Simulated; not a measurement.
# GeSbH3F at 3 levels of theory: results, times and hardware

GeSbH3F (SMILES [F][Ge][SbH3+]) has 6 atoms, and is taken here with a charge of +1 and with spin multiplicity 1. A run at the CCSD(T)/def2-TZVP level (147 basis functions) needed 2.3 min, on 1 thread of an Intel Xeon at 2.5 GHz (Skylake/Cascade Lake). Every run below took under five minutes.

Neighbour distances: Ge–Sb 2.95 Å, Ge–F 1.73 Å, Sb–H 1.69 Å. Single points, computed with an electronic-structure code. Settings: core potential. Hardware for each run: 1 thread of an Intel Xeon at 2.5 GHz (Skylake/Cascade Lake).

| Method | Basis | Energy (hartree) | Correlation energy (hartree) | HOMO–LUMO gap (eV) | Wall time | Notes |
| --- | --- | --- | --- | --- | --- | --- |
| PBE0 | def2-TZVPD (177 functions) | −2418.33164 | – | 4.55 | 17 s | also forces |
| CCSD(T) | def2-TZVP (147 functions) | −2416.46246 | −0.84560 | – | 2.3 min | 14 frozen orbitals |

No ratio is drawn from the two times, since the runs differ in settings.

Another geometry was used too. Neighbour distances: Ge–Sb 2.88 Å, Ge–F 1.75 Å, Sb–H 1.67 Å. Single point, computed with an electronic-structure code. Settings: def2-SVP (87 functions); no search from other starts; core potential. r²SCAN-D4 took 4.2 s on 1 thread of an Intel Xeon at 2.5 GHz (Skylake/Cascade Lake). Result: energy −2418.32415 hartree, HOMO–LUMO gap 3.25 eV.

The CCSD(T)/def2-TZVP run was launched with `dft run input.yaml --threads 1 --pin off --max-ram 2610MiB --events-out events.jsonl --progress --plain --runs-dir runs`.

Times are wall-clock times, each measured once on a host shared with other jobs, which makes it rough. The program was a development build of December 2026, and later builds may differ in speed. Unless noted, its times include a search for a lower state from other starts. The results hold for the settings shown, and need not be converged.
